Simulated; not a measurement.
# The cost of calculations on C2H8AlFSi

C2H8AlFSi (SMILES [F][AlH][CH2]C[SiH3]) has 13 atoms, and is taken here as neutral and with spin multiplicity 1. A run at the r²SCAN-D4/def2-SVP level (118 basis functions) finished in 3.9 s, on 2 threads of an Intel Xeon at 2.5 GHz (Skylake/Cascade Lake).

Neighbour distances include: Al–F 1.65 Å, Si–C 1.90 Å, Al–C 1.99 Å, C–C 1.54 Å. Single points, computed with an electronic-structure code. Each run used 2 threads of an Intel Xeon at 2.5 GHz (Skylake/Cascade Lake).
- r²SCAN-D4 (def2-SVP, 118 functions; no search from other starts): 3.9 s; energy −712.39244 hartree
- HF (STO-3G, 41 functions): 0.53 s; energy −702.17918 hartree

No cost ratio is given, since the runs differ in settings.

The r²SCAN-D4/def2-SVP run was launched with `dft run input.yaml --threads 2 --pin off --max-ram 4350MiB --events-out events.jsonl --progress --plain --runs-dir runs`.

Each time is the wall time of a single run on a host shared with other jobs, which makes it rough. The times of the program are those of a development build of December 2026. Unless noted, its times include a search for a lower state from other starts. Results belong to these settings; their convergence is not shown here.
